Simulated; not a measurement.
# What PBE and B2GP-PLYP cost for Mg6Se6

Mg6Se6 has 12 atoms, and is taken here as neutral and with spin multiplicity 3, which need not be its ground state. A run at the B2GP-PLYP/STO-3G level (162 basis functions) finished in 83 s, on 4 threads of an Arm Neoverse V1. Every run below took under five minutes.

Neighbour distances: Mg–Se 2.42 Å. Single points, run with an electronic-structure code. Settings: unrestricted; no search from other starts. Each one ran with 4 threads of an Arm Neoverse V1.

| Method | Basis | Energy (hartree) | Wall time | Notes |
| --- | --- | --- | --- | --- |
| PBE-D4 | def2-SVP (300 functions) | −15605.25830 | 59 s |  |
| r²SCAN-D4 | def2-SVP (300 functions) | −15607.98035 | 4.3 min | started from an earlier run |
| B2GP-PLYP | STO-3G (162 functions) | −15431.74696 | 83 s | 60 frozen orbitals; also forces |

No ratio to PBE-D4/def2-SVP is drawn for r²SCAN-D4/def2-SVP or B2GP-PLYP/STO-3G, since the runs differ in settings.

The B2GP-PLYP/STO-3G run was launched with `dft run in.yaml --threads 4 --pin off --events-out ev --progress --plain --max-ram 6963MiB`.

Each time is the wall time of a single run on a host shared with other jobs, which makes it rough. The program was a development build of December 2026, and later builds may differ in speed. The results hold for the settings shown, and need not be converged.
